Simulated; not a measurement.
# Timings for C2H3BClFO: LDA, CCSD(T) and more

C2H3BClFO has 9 atoms, and is taken here as neutral and with spin multiplicity 1. A run at the CCSD(T)/def2-TZVPP level (239 basis functions) needed 2.4 min, on 4 threads of an Arm Neoverse V1. Every run below took under five minutes.

Neighbour distances include: B–Cl 1.82 Å, C–F 1.28 Å, C–O 1.26 to 1.53 Å, B–C 1.60 to 1.65 Å. Single points, computed with an electronic-structure code. Each one ran with 4 threads of an Arm Neoverse V1.

| Method | Basis | Energy (hartree) | Correlation energy (hartree) | HOMO–LUMO gap (eV) | Dipole (D) | Wall time | Notes |
| --- | --- | --- | --- | --- | --- | --- | --- |
| LDA | def2-TZVPP (239 functions) | −734.60550 | – | 3.00 | – | 1.3 s |  |
| BLYP-D4 | def2-TZVPP (239 functions) | −738.19487 | – | 3.14 | – | 2.1 s |  |
| B97M-V | def2-TZVPP (239 functions) | −738.08068 | – | 3.83 | – | 9.0 s |  |
| r²SCAN-D4 | def2-TZVPP (239 functions) | −738.07834 | – | 3.65 | 3.13 | 4.5 s | also forces |
| HSE06-D4 | def2-TZVPP (239 functions) | −737.77774 | – | 4.78 | – | 3.4 s |  |
| PBE0-D4 | def2-TZVPP (239 functions) | −737.79898 | – | 5.58 | – | 2.8 s |  |
| ωB97X-V | def2-TZVPP (239 functions) | −738.09280 | – | 10.40 | – | 7.0 s |  |
| PBE-QIDH | def2-TZVPP (239 functions) | −737.66733 | – | – | – | 5.5 s | 10 frozen orbitals |
| MP2 | def2-mTZVP (131 functions) | −736.91987 | −0.86999 | – | – | 0.55 s | 10 frozen orbitals; density fitting |
| RPA@PBE | def2-TZVPP (239 functions) | −737.71922 | −1.72255 | – | – | 4.9 s | 10 frozen orbitals |
| CCSD(T) | def2-TZVPP (239 functions) | −737.24069 | −1.16775 | – | – | 2.4 min | 10 frozen orbitals |

At the same numerical settings on the same kind of machine, PBE-QIDH/def2-TZVPP took about 4.2 times as long as LDA/def2-TZVPP, RPA@PBE/def2-TZVPP about 3.8 times and CCSD(T)/def2-TZVPP about 110 times. No ratio to LDA/def2-TZVPP is drawn for r²SCAN-D4/def2-TZVPP or MP2/def2-mTZVP, since the runs differ in settings.

The CCSD(T)/def2-TZVPP run was launched with `dft run in.yaml --threads 4 --pin off --events-out ev --progress --plain --max-ram 10444MiB`.

Each time is the wall time of a single run on a host shared with other jobs, which makes it rough. The program was a development build of December 2026, and later builds may differ in speed. Unless noted, its times include a search for a lower state from other starts. Results belong to these settings; their convergence is not shown here.
